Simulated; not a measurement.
CHF3S at 2 levels of theory: results, times and hardware

CHF3S (SMILES F.FC(F)=S) has 6 atoms, and is taken here as neutral and with spin multiplicity 1. A run at the r²SCAN-D4/def2-SVP level (79 basis functions) finished in 3.6 s, on 1 thread of an AMD EPYC (Zen 3). Every run below took under ten seconds.

Neighbour distances: C–S 1.59 Å, C–F 1.32 Å, F–H 0.93 Å. No bond of normal length joins CF2S and HF, which come within 2.83 Å. Single points, run with an electronic-structure code. Each run used 1 thread of an AMD EPYC (Zen 3).

Method     Basis                    Energy (hartree)  HOMO–LUMO gap (eV)  Wall time  Notes
r²SCAN-D4  def2-SVP (79 functions)  −735.83658        3.99                3.6 s      no search from other starts
HF         STO-3G (30 functions)    −725.19317        –                   0.47 s

No cost ratio is given, since the runs differ in settings.

The r²SCAN-D4/def2-SVP run was launched with:
    dft run input.yaml --threads 1 --pin off --max-ram 2610MiB --events-out events.jsonl --progress --plain --runs-dir runs

Each time is the wall time of a single run on a host shared with other jobs, which makes it rough. The times of the program are those of a development build of December 2026. Unless noted, its times include a search for a lower state from other starts. The results hold for the settings shown, and need not be converged.
